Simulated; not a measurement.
# What PBE and HSE06 cost for ZnIn2S4

The system is a crystal of composition ZnIn2S4. A run at the HSE06 level (7 atoms, 4×4×4 k mesh) needed 3.5 min, on 4 threads of an Arm Neoverse V1. Every run below took under five minutes.

Cell: 7 atoms, space group R3m, edges of 12.426 Å, angles of 17.9°, 22.71 Å³ per atom. Single points with forces, stress and bands on a path, run with an electronic-structure code. Settings: no spin polarisation.

| Method | Basis | k mesh | Gap (eV) | Pressure (GPa) | Largest force (eV/Å) | Wall time | Hardware | Notes |
| --- | --- | --- | --- | --- | --- | --- | --- | --- |
| PBE | PAW, 420 eV | 8×8×8 | 0.29 | 2.9 | 0.213 | 21 s | 2 threads, Arm Neoverse V2 |  |
| r²SCAN | PAW, 500 eV | 8×8×8 | 0.58 | 0.9 | 0.033 | 40 s | 2 threads, Arm Neoverse V2 |  |
| HSE06 | PAW, 420 eV | 4×4×4 | 1.12 | 1.0 | 0.270 | 3.5 min | 4 threads, Arm Neoverse V1 | also fields on a grid |

No ratio to PBE is drawn for r²SCAN or HSE06, since the runs differ in hardware or settings.

The HSE06 run was launched with `dft run input.yaml --threads 4 --pin off --max-ram 5529MiB --backend cpu --events-out ev --progress --plain --runs-dir out`.

Times are wall-clock times, each measured once on a host shared with other jobs, which makes it rough. The program was a development build of December 2026, and later builds may differ in speed. Gaps are read on the k mesh, which can miss the band edges. The results hold for the settings shown, and need not be converged.
